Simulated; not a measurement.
C6H18ClN3Ti: results and run times by method

C6H18ClN3Ti has 29 atoms, and is taken here as neutral and with spin multiplicity 1. A run at the CCSD(T)/def2-TZVPP level (637 basis functions) took 2.4 min, on one NVIDIA H100 GPU and 11 threads of an AMD EPYC 7R13 (Zen 3). Every run below took under five minutes.

Neighbour distances include: Ti–Cl 2.27 Å, Ti–N 1.88 Å, Ti–C 2.82 Å, C–N 1.44 to 1.45 Å. Single points, computed with an electronic-structure code. Each run used one NVIDIA H100 GPU and 11 threads of an AMD EPYC 7R13 (Zen 3).

Method      Basis                        Energy (hartree)  Correlation energy (hartree)  HOMO–LUMO gap (eV)  Dipole (D)  Wall time  Notes
LDA         def2-TZVPP (637 functions)   −1706.61375       –                             3.40                –           4.7 s
BLYP-D4     def2-TZVPP (637 functions)   −1713.61658       –                             3.45                –           6.5 s
B97M-V      def2-TZVPP (637 functions)   −1713.37177       –                             3.83                –           7.0 s
r²SCAN-D4   def2-TZVPP (637 functions)   −1713.43599       –                             3.76                3.46        5.5 s      also forces
HSE06-D4    def2-TZVPP (637 functions)   −1712.85421       –                             4.84                –           3.9 s
PBE0-D4     def2-TZVPP (637 functions)   −1712.89531       –                             5.62                –           3.5 s
r²SCAN0-D4  def2-TZVPP (637 functions)   −1713.34512       –                             5.85                –           4.2 s
B2PLYP      def2-TZVPP (637 functions)   −1713.06452       –                             –                   –           8.5 s      19 frozen orbitals
MP2         def2-QZVPP (1216 functions)  −1711.77559       −2.51649                      –                   –           10 s       19 frozen orbitals
RPA@PBE     def2-TZVPP (637 functions)   −1712.85016       −3.81164                      –                   –           13 s       19 frozen orbitals
CCSD(T)     def2-TZVPP (637 functions)   −1711.76268       −2.55030                      –                   –           2.4 min    19 frozen orbitals

No ratio to LDA/def2-TZVPP is drawn for the higher levels, because of different settings or a GPU on a shared host.

The CCSD(T)/def2-TZVPP run was launched with:
    dft run in.yaml --threads 11 --pin off --events-out ev --progress --plain --max-ram 174080MiB --backend cuda --devices 0, --max-vram 75GiB

Times are wall-clock times, each measured once on a shared host, where other jobs can slow it. The program was a development build of December 2026, and later builds may differ in speed. Unless noted, its times include a search for a lower state from other starts. The results hold for the settings shown, and need not be converged.
